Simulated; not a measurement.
CHBFITe: results and run times by method

CHBFITe (SMILES FC1(I)B[Te]1) has 6 atoms, and is taken here as neutral and with spin multiplicity 1. A run at the CCSD(T)/def2-TZVPP level (207 basis functions) needed 2.8 min, on 4 threads of an Arm Neoverse V2.

Neighbour distances include: C–I 2.12 Å, C–Te 2.22 Å, B–Te 2.09 Å, C–F 1.35 Å. Single points, computed with an electronic-structure code. Settings: core potential. Each one ran with 4 threads of an Arm Neoverse V2.

Method      Basis                       Energy (hartree)  Correlation energy (hartree)  HOMO–LUMO gap (eV)  Dipole (D)  Wall time  Notes
LDA         def2-TZVPP (207 functions)  −727.11169        –                             2.74                –           1.0 s
revPBE-D4   def2-TZVPP (207 functions)  −729.22298        –                             2.82                –           1.6 s
B97M-V      def2-TZVPP (207 functions)  −729.11103        –                             3.21                –           7.5 s
r²SCAN-D4   def2-TZVPP (207 functions)  −729.30718        –                             3.16                1.13        3.8 s      also forces
HSE06-D4    def2-TZVPP (207 functions)  −729.00503        –                             3.80                –           2.7 s
PBE0-D4     def2-TZVPP (207 functions)  −729.01576        –                             4.56                –           2.5 s
r²SCAN0-D4  def2-TZVPP (207 functions)  −729.22757        –                             4.78                –           4.2 s
PBE-QIDH    def2-TZVPP (207 functions)  −728.66701        –                             –                   –           5.5 s      11 frozen orbitals
MP2         def2-QZVPP (365 functions)  −728.09554        −1.84775                      –                   –           13 s       11 frozen orbitals
RPA@PBE     def2-TZVPP (207 functions)  −728.16307        −1.98905                      –                   –           5.5 s      11 frozen orbitals
CCSD(T)     def2-TZVPP (207 functions)  −727.70794        −1.46995                      –                   –           2.8 min    11 frozen orbitals

With matching settings and hardware, PBE-QIDH/def2-TZVPP took about 5.5 times as long as LDA/def2-TZVPP, RPA@PBE/def2-TZVPP about 5.5 times and CCSD(T)/def2-TZVPP about 170 times. No ratio to LDA/def2-TZVPP is drawn for r²SCAN-D4/def2-TZVPP or MP2/def2-QZVPP, since the runs differ in settings.

The CCSD(T)/def2-TZVPP run was launched with:
    dft run in.yaml --threads 4 --pin off --events-out ev --progress --plain --max-ram 10444MiB

Times are wall-clock times, each measured once on a shared host, where other jobs can slow it. The times of the program are those of a development build of December 2026. Unless noted, its times include a search for a lower state from other starts. The results hold for the settings shown, and need not be converged.
